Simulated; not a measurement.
# The cost of calculations on C4H12Si2

C4H12Si2 (SMILES C=C(C)C[SiH2][SiH3]) has 18 atoms, and is taken here as neutral and with spin multiplicity 1. A run at the r²SCAN-D4/def2-SVP level (152 basis functions) took 2.3 s, on 4 threads of an Arm Neoverse V1. Every run below took under ten seconds.

Neighbour distances include: Si–Si 2.31 Å, Si–C 1.92 Å, C–C 1.33 to 1.50 Å, Si–H 1.46 to 1.47 Å. Single points, run with an electronic-structure code. Each run used 4 threads of an Arm Neoverse V1.

| Method | Basis | Energy (hartree) | Wall time | Notes |
| --- | --- | --- | --- | --- |
| r²SCAN-D4 | def2-SVP (152 functions) | −738.15177 | 2.3 s | no search from other starts |
| HF | STO-3G (50 functions) | −727.80894 | 0.50 s |  |

No cost ratio is given, since the runs differ in settings.

The r²SCAN-D4/def2-SVP run was launched with `dft run input.yaml --threads 4 --pin off --max-ram 7830MiB --events-out events.jsonl --progress --plain --runs-dir runs`.

Times are wall-clock times, each measured once on a shared host, where other jobs can slow it. The program was a development build of December 2026, and later builds may differ in speed. Unless noted, its times include a search for a lower state from other starts. Results belong to these settings; their convergence is not shown here.
